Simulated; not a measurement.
C3H4F2N2Si at 3 levels of theory: results, times and hardware

C3H4F2N2Si (SMILES Fc1nc(F)c([SiH3])[nH]1) has 12 atoms, and is taken here as neutral and with spin multiplicity 1. A run at the CCSD(T)/def2-SVP level (136 basis functions) needed 20 s, on 4 threads of an Arm Neoverse V2.

Neighbour distances include: Si–C 1.86 Å, C–F 1.31 Å, C–N 1.30 to 1.40 Å, C–C 1.38 Å. Single points, computed with an electronic-structure code. Each run used 4 threads of an Arm Neoverse V2.

Method   Basis                       Energy (hartree)  Correlation energy (hartree)  Wall time  Notes
MP2      def2-TZVPP (315 functions)  −714.27881        −1.47272                      6.0 s      12 frozen orbitals
CCSD(T)  def2-SVP (136 functions)    −713.44238        −1.24225                      20 s       12 frozen orbitals

No cost ratio is given, since the runs differ in settings.

Another geometry was used too. Neighbour distances include: Si–C 1.87 Å, C–F 1.32 to 1.33 Å, C–N 1.30 to 1.38 Å, C–C 1.37 Å. Single point, computed with an electronic-structure code. Settings: def2-SVP (136 functions); no search from other starts. r²SCAN-D4 took 1.8 s on 4 threads of an Arm Neoverse V2. Result: energy −714.74860 hartree.

The CCSD(T)/def2-SVP run was launched with:
    dft run input.yaml --threads 4 --pin off --max-ram 7830MiB --events-out events.jsonl --progress --plain --runs-dir runs

Times are wall-clock times, each measured once on a host shared with other jobs, which makes it rough. The times of the program are those of a development build of December 2026. Unless noted, its times include a search for a lower state from other starts. Results belong to these settings; their convergence is not shown here.
